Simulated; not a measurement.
# CH5GeNZn at 11 levels of theory: results, times and hardware

CH5GeNZn has 9 atoms, and is taken here as neutral and with spin multiplicity 1. A run at the CCSD(T)/def2-TZVPP level (244 basis functions) took 4.3 min, on 4 threads of an Arm Neoverse V1. Every run below took under five minutes.

Neighbour distances include: Ge–C 1.97 Å, C–N 1.26 Å, Ge–H 1.54 Å, N–H 1.02 Å. No bond of normal length joins CH5GeN and Zn, which come within 3.07 Å. Single points, run with an electronic-structure code. Hardware for each run: 4 threads of an Arm Neoverse V1.

| Method | Basis | Energy (hartree) | Correlation energy (hartree) | HOMO–LUMO gap (eV) | Dipole (D) | Wall time | Notes |
| --- | --- | --- | --- | --- | --- | --- | --- |
| LDA | def2-TZVPP (244 functions) | −3945.36367 | – | 2.89 | – | 1.6 s |  |
| revPBE-D4 | def2-TZVPP (244 functions) | −3951.97799 | – | 2.90 | – | 2.7 s |  |
| B97M-V | def2-TZVPP (244 functions) | −3951.51087 | – | 3.14 | – | 12 s |  |
| r²SCAN-D4 | def2-TZVPP (244 functions) | −3952.17470 | – | 3.27 | 2.86 | 6.5 s | also forces |
| HSE06-D4 | def2-TZVPP (244 functions) | −3951.62984 | – | 3.94 | – | 4.8 s |  |
| PBE0-D4 | def2-TZVPP (244 functions) | −3951.63673 | – | 4.74 | – | 4.5 s |  |
| r²SCANh-D4 | def2-TZVPP (244 functions) | −3952.14540 | – | 3.97 | – | 7.5 s |  |
| PBE-QIDH | def2-TZVPP (244 functions) | −3951.03538 | – | – | – | 8.0 s | 20 frozen orbitals |
| MP2 | def2-QZVPP (453 functions) | −3949.92996 | −1.44656 | – | – | 29 s | 20 frozen orbitals |
| RPA@PBE | def2-TZVPP (244 functions) | −3949.96019 | −1.64758 | – | – | 8.5 s | 20 frozen orbitals |
| CCSD(T) | def2-TZVPP (244 functions) | −3949.54548 | −1.14865 | – | – | 4.3 min | 20 frozen orbitals |

With matching settings and hardware, PBE-QIDH/def2-TZVPP took about 4.9 times as long as LDA/def2-TZVPP, RPA@PBE/def2-TZVPP about 5.2 times and CCSD(T)/def2-TZVPP about 160 times. No ratio to LDA/def2-TZVPP is drawn for r²SCAN-D4/def2-TZVPP or MP2/def2-QZVPP, since the runs differ in settings.

Times are wall-clock times, each measured once on a shared host, where other jobs can slow it. The program was a development build of December 2026, and later builds may differ in speed. Unless noted, its times include a search for a lower state from other starts. Results belong to these settings; their convergence is not shown here.
